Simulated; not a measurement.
# The cost of calculations on C2H3GaOZn

C2H3GaOZn has 8 atoms, and is taken here as neutral and with spin multiplicity 1. A run at the r²SCAN-D4/def2-SVP level (120 basis functions) took 4.2 s, on 2 threads of an Intel Xeon at 2.5 GHz (Skylake/Cascade Lake).

Neighbour distances include: Ga–O 1.73 Å, Zn–O 1.79 Å, C–C 1.20 Å, Zn–H 1.48 Å. No bond of normal length joins C2H2 and ZnGaHO, which come within 2.56 Å. Single points, run with an electronic-structure code. Hardware for each run: 2 threads of an Intel Xeon at 2.5 GHz (Skylake/Cascade Lake).

| Method | Basis | Energy (hartree) | Wall time | Notes |
| --- | --- | --- | --- | --- |
| r²SCAN-D4 | def2-SVP (120 functions) | −3856.71744 | 4.2 s | no search from other starts |
| HF | STO-3G (54 functions) | −3808.36249 | 6.6 s |  |

No cost ratio is given, since the runs differ in settings.

The r²SCAN-D4/def2-SVP run was launched with `dft run input.yaml --threads 2 --pin off --max-ram 4350MiB --events-out events.jsonl --progress --plain --runs-dir runs`.

Each time is the wall time of a single run on a shared host, where other jobs can slow it. The times of the program are those of a development build of December 2026. Unless noted, its times include a search for a lower state from other starts. Results belong to these settings; their convergence is not shown here.
